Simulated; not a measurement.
# Timings for ReF7: PBE and r²SCAN

The system is a periodic cell of composition ReF7. A run at the r²SCAN level (16 atoms, 5×5×3 k mesh) took 1.7 min, on 1 thread of an Arm Neoverse V2. Every run below took under five minutes.

Cell: 16 atoms, space group P-1, edges of 5.058, 5.096 and 9.149 Å, angles of 91.1°, 93.2° and 114.3°, 13.40 Å³ per atom. Single points with forces and stress, computed with an electronic-structure code. Settings: no spin polarisation.
- PBE (plane waves to 420 eV with PAW; 4×4×2 mesh): 7.4 s on 4 threads of an Arm Neoverse V1; gap 2.13 eV, pressure 1.9 GPa, largest force 0.114 eV/Å
- r²SCAN (plane waves to 500 eV with PAW; 5×5×3 mesh; also populations, fields on a grid and field gradients): 1.7 min on 1 thread of an Arm Neoverse V2; gap 2.44 eV, pressure −3.5 GPa, largest force 0.681 eV/Å

No ratio is drawn from the two times, since the runs differ in hardware and settings.

The r²SCAN run was launched with `dft run input.yaml --threads 1 --pin off --max-ram 2560MiB --backend cpu --events-out ev --progress --plain --runs-dir out`.

Each time is the wall time of a single run on a shared host, where other jobs can slow it. The times of the program are those of a development build of December 2026. Gaps are read on the k mesh, which can miss the band edges. Results belong to these settings; their convergence is not shown here.
